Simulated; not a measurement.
# GaH2S at 10 levels of theory: results, times and hardware

GaH2S has 4 atoms, and is taken here with a charge of +1 and with spin multiplicity 3, which need not be its ground state. A run at the CCSDT(Q)/cc-pVDZ level (55 basis functions) took 47 s, on 1 thread of an Arm Neoverse V1. Every run below took under a minute.

Neighbour distances: Ga–S 2.24 Å, Ga–H 1.82 Å. Single points, run with an electronic-structure code. Settings: cc-pVDZ (55 functions). Hardware for each run: 1 thread of an Arm Neoverse V1.

| Method | Energy (hartree) | Correlation energy (hartree) | Wall time | Notes |
| --- | --- | --- | --- | --- |
| PBE | −2323.30129 | – | 9.5 s | unrestricted |
| r²SCAN | −2323.71817 | – | 28 s | unrestricted; also forces |
| HF | −2321.48976 | – | 7.0 s | unrestricted |
| B3LYP | −2323.82878 | – | 5.5 s | unrestricted |
| HSE06 | −2323.35863 | – | 10 s | unrestricted |
| ωB97X-V | −2323.50648 | – | 18 s | unrestricted |
| B2PLYP | −2323.19890 | – | 14 s | 19 frozen orbitals; unrestricted |
| RPA@PBE | −2321.79086 | −0.34592 | 18 s | 19 frozen orbitals; unrestricted |
| CCSD(T) | −2321.69646 | −0.21775 | 36 s | 19 frozen orbitals; restricted open-shell; also forces |
| CCSDT(Q) | −2321.69891 | −0.22019 | 47 s | 19 frozen orbitals; restricted open-shell |

No ratio to PBE is drawn for the higher levels, because of different settings or searches for a lower state. ⟨S²⟩ of the unrestricted determinant reaches 2.31, against 2.00 for a pure spin state. CCSDT(Q) lies 2.45 millihartree below CCSD(T).

The CCSDT(Q) run was launched with `dft run in.yaml --threads 1 --pin off --events-out ev --progress --plain --max-ram 2393MiB`.

Times are wall-clock times, each measured once on a shared host, where other jobs can slow it. The program was a development build of December 2026, and later builds may differ in speed. Unless noted, its times include a search for a lower state from other starts. Results belong to these settings; their convergence is not shown here.
